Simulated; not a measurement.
# Cs2MoS4 at 2 levels of theory: results, times and hardware

The system is a crystal of composition Cs2MoS4. A relaxation of cell and atoms at the r²SCAN+rVV10 level (7 atoms, 4×6×4 k mesh) needed 3.8 min, on 4 threads of an Arm Neoverse V2. Every run below took under five minutes.

Starting cell: 7 atoms, space group Pm, edges of 7.247, 4.317 and 7.419 Å, angles of 90°, 81.6° and 90°, 32.80 Å³ per atom. Relaxation of cell and atoms, run with an electronic-structure code. Settings: plane waves to 500 eV with PAW; a 4×6×4 k mesh; no spin polarisation. r²SCAN+rVV10 took 3.8 min on 4 threads of an Arm Neoverse V2. Result: relaxed volume 32.48 Å³/atom, gap 0.27 eV.

Starting cell: 7 atoms, space group P1, edges of 7.286, 4.274 and 7.364 Å, angles of 88.9°, 81.6° and 90.3°, 32.40 Å³ per atom. Relaxation of cell and atoms, run with an electronic-structure code. Settings: plane waves to 420 eV with PAW; a 4×4×4 k mesh; no spin polarisation. PBEsol took 2.4 min on 4 threads of an Arm Neoverse V2. Result: relaxed volume 30.54 Å³/atom, gap 0.39 eV.

The r²SCAN+rVV10 run was launched with `dft run input.yaml --threads 4 --pin off --max-ram 4608MiB --backend cpu --events-out ev --progress --plain --runs-dir out`.

Times are wall-clock times, each measured once on a shared host, where other jobs can slow it. The program was a development build of December 2026, and later builds may differ in speed. Gaps are read on the k mesh, which can miss the band edges. The results hold for the settings shown, and need not be converged.
